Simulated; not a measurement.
# The cost of calculations on CHLiOZn

CHLiOZn has 5 atoms, and is taken here as neutral and with spin multiplicity 1. A run at the CCSD(T)/def2-TZVPP level (159 basis functions) finished in 3.6 min, on 1 thread of an Arm Neoverse N1. Every run below took under five minutes.

Neighbour distances include: Li–Zn 2.81 Å, C–O 1.25 Å, Li–O 1.79 Å, Li–C 1.88 Å. Single points, run with an electronic-structure code. Hardware for each run: 1 thread of an Arm Neoverse N1.

| Method | Basis | Energy (hartree) | Correlation energy (hartree) | HOMO–LUMO gap (eV) | Dipole (D) | Wall time | Notes |
| --- | --- | --- | --- | --- | --- | --- | --- |
| PBE0 | def2-TZVPD (154 functions) | −1900.46416 | – | 3.05 | 4.44 | 11 s | also forces |
| CCSD(T) | def2-TZVPP (159 functions) | −1899.80619 | −1.22158 | – | – | 3.6 min | 7 frozen orbitals |

No cost ratio is given, since the runs differ in settings.

Another geometry was used too. Neighbour distances include: Li–Zn 2.46 Å, C–O 1.27 Å, Li–O 1.93 Å, Li–C 1.93 Å. Single point, run with an electronic-structure code. Settings: def2-SVP (73 functions); no search from other starts. r²SCAN-D4 took 3.9 s on 1 thread of an Arm Neoverse N1. Result: energy −1900.36186 hartree.

The CCSD(T)/def2-TZVPP run was launched with `dft run input.yaml --threads 1 --pin off --max-ram 2610MiB --events-out events.jsonl --progress --plain --runs-dir runs`.

Each time is the wall time of a single run on a host shared with other jobs, which makes it rough. The program was a development build of December 2026, and later builds may differ in speed. Unless noted, its times include a search for a lower state from other starts. The results hold for the settings shown, and need not be converged.
